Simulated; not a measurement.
# Timings for In4Sb5H16: PBE, RPA@PBE and more

In4Sb5H16 has 25 atoms, and is taken here with a charge of +1 and with spin multiplicity 1. A run at the RPA@PBE/def2-TZVP level (546 basis functions) needed 22 s, on one NVIDIA H100 GPU and 2 threads of an AMD EPYC 7R13 (Zen 3), building on an earlier run.

Neighbour distances: In–Sb 2.85 to 2.94 Å, Sb–H 1.70 Å, In–H 1.71 to 1.72 Å. Single points, run with an electronic-structure code. Settings: def2-TZVP (546 functions); no search from other starts; core potential; started from an earlier run. Each run used one NVIDIA H100 GPU and 2 threads of an AMD EPYC 7R13 (Zen 3).

| Method | Energy (hartree) | Correlation energy (hartree) | HOMO–LUMO gap (eV) | Wall time | Notes |
| --- | --- | --- | --- | --- | --- |
| PBE-D4 | −1971.25833 | – | 3.72 | 15 s | density fitting; also forces |
| r²SCAN-D4 | −1972.03444 | – | 4.14 | 12 s | density fitting |
| CAM-B3LYP-D4 | −1971.14290 | – | 7.31 | 13 s | density fitting |
| PBE0-D4 | −1971.33456 | – | 5.38 | 15 s | density fitting; also forces |
| ωB97X-V | −1971.10601 | – | 9.19 | 19 s | density fitting |
| PBE-QIDH | −1969.46597 | – | – | 18 s | 36 frozen orbitals; density fitting |
| MP2 | −1965.23890 | −2.93289 | – | 13 s | 36 frozen orbitals |
| RPA@PBE | −1966.33127 | −4.21659 | – | 22 s | 36 frozen orbitals |

No ratio to PBE-D4 is drawn for the higher levels, because of different settings or a start from an earlier run.

The RPA@PBE run was launched with `dft run in.yaml --threads 2 --pin off --events-out ev --progress --plain --max-ram 32768MiB --backend cuda --devices 0, --max-vram 18GiB`.

Times are wall-clock times, each measured once on a host shared with other jobs, which makes it rough. Other jobs may have used the GPU too. The program was a development build of December 2026, and later builds may differ in speed. Results belong to these settings; their convergence is not shown here.
